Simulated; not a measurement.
# SiBr3Cl at 2 levels of theory: results, times and hardware

SiBr3Cl has 5 atoms, and is taken here with a charge of −1 and with spin multiplicity 2. A run at the MP2/def2-TZVPP level (228 basis functions) finished in 90 s, on 2 threads of an AMD EPYC 7R13 (Zen 3).

Neighbour distances: Si–Br 2.20 Å, Si–Cl 2.04 Å. Single point, computed with an electronic-structure code. Settings: def2-TZVPD (260 functions); unrestricted; no search from other starts. PBE0 took 37 s on 2 threads of an Intel Xeon at 2.5 GHz (Skylake/Cascade Lake). Result: energy −8471.23337 hartree.

Another geometry was used too. Neighbour distances: Si–Br 2.19 Å, Si–Cl 2.03 Å. Single point with forces, computed with an electronic-structure code. Settings: def2-TZVPP (228 functions); unrestricted. MP2 (37 frozen orbitals) took 90 s on 2 threads of an AMD EPYC 7R13 (Zen 3). Result: energy −8467.00739 hartree, correlation energy −1.15476 hartree.

The MP2/def2-TZVPP run was launched with `dft run in.yaml --threads 2 --pin off --events-out ev --progress --plain --max-ram 31744MiB --backend cpu`.

Times are wall-clock times, each measured once on a host shared with other jobs, which makes it rough. The times of the program are those of a development build of December 2026. Unless noted, its times include a search for a lower state from other starts. Results belong to these settings; their convergence is not shown here.
